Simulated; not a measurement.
# How long does CCSD(T) take for MgBH3O?

MgBH3O has 6 atoms, and is taken here as neutral and with spin multiplicity 1. A run at the CCSD(T)/def2-TZVPP level (136 basis functions) needed 17 s, on 2 threads of an Arm Neoverse V1. Every run below took under a minute.

Neighbour distances: Mg–O 2.13 Å, B–O 1.20 Å, Mg–H 1.73 Å, B–H 1.17 Å. Single points, run with an electronic-structure code. Settings: def2-TZVPP (136 functions). Hardware for each run: 2 threads of an Arm Neoverse V1.

| Method | Energy (hartree) | Correlation energy (hartree) | HOMO–LUMO gap (eV) | Wall time | Notes |
| --- | --- | --- | --- | --- | --- |
| PBE-D4 | −301.75111 | – | – | 1.1 s |  |
| r²SCAN-D4 | −301.91972 | – | – | 2.7 s |  |
| B3LYP-D4 | −302.04529 | – | – | 1.6 s |  |
| PBE0-D4 | −301.77464 | – | 4.70 | 1.4 s |  |
| ωB97M-V | −301.95371 | – | – | 5.5 s |  |
| CCSD(T) | −301.54805 | −0.58473 | – | 17 s | 3 frozen orbitals |

With matching settings and hardware, r²SCAN-D4 took about 2.3 times as long as PBE-D4, ωB97M-V about 4.8 times and CCSD(T) about 14 times.

The CCSD(T) run was launched with `dft run in.yaml --threads 2 --pin off --events-out ev --progress --plain --max-ram 4352MiB`.

Each time is the wall time of a single run on a shared host, where other jobs can slow it. The times of the program are those of a development build of December 2026. Unless noted, its times include a search for a lower state from other starts. The results hold for the settings shown, and need not be converged.
